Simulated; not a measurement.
# How long does CCSD(T) take for NbOF3?

NbOF3 (SMILES [O]=[Nb]([F])([F])[F]) has 5 atoms, and is taken here as neutral and with spin multiplicity 3, which need not be its ground state. A run at the CCSD(T)/def2-SVP level (87 basis functions) took 66 s, on 2 threads of an Arm Neoverse V2.

Neighbour distances: Nb–F 1.86 Å, Nb–O 1.94 Å. Single points, run with an electronic-structure code. Settings: unrestricted; core potential. Each run used 2 threads of an Arm Neoverse V2.
- MP2 (def2-TZVPP, 180 functions; 4 frozen orbitals): 32 s; energy −431.24286 hartree, correlation energy −1.34638 hartree
- CCSD(T) (def2-SVP, 87 functions; 4 frozen orbitals): 66 s; energy −430.40793 hartree, correlation energy −1.01194 hartree

No cost ratio is given, since the runs differ in settings.

Another geometry was used too. Neighbour distances: Nb–F 1.86 Å, Nb–O 1.68 Å. Single point, run with an electronic-structure code. Settings: def2-TZVPD (200 functions); unrestricted; core potential. PBE0 took 1.9 min on 2 threads of an Arm Neoverse V2. Result: energy −431.59935 hartree.

Another geometry was used too. Neighbour distances: Nb–F 1.80 to 1.92 Å, Nb–O 1.73 Å. Single point, computed with an electronic-structure code. Settings: def2-SVP (87 functions); unrestricted; no search from other starts; core potential. r²SCAN-D4 took 7.2 s on 2 threads of an Arm Neoverse V2. Result: energy −431.40037 hartree.

The CCSD(T)/def2-SVP run was launched with `dft run input.yaml --threads 2 --pin off --max-ram 5220MiB --events-out events.jsonl --progress --plain --runs-dir runs`.

Times are wall-clock times, each measured once on a shared host, where other jobs can slow it. The program was a development build of December 2026, and later builds may differ in speed. Unless noted, its times include a search for a lower state from other starts. The results hold for the settings shown, and need not be converged.
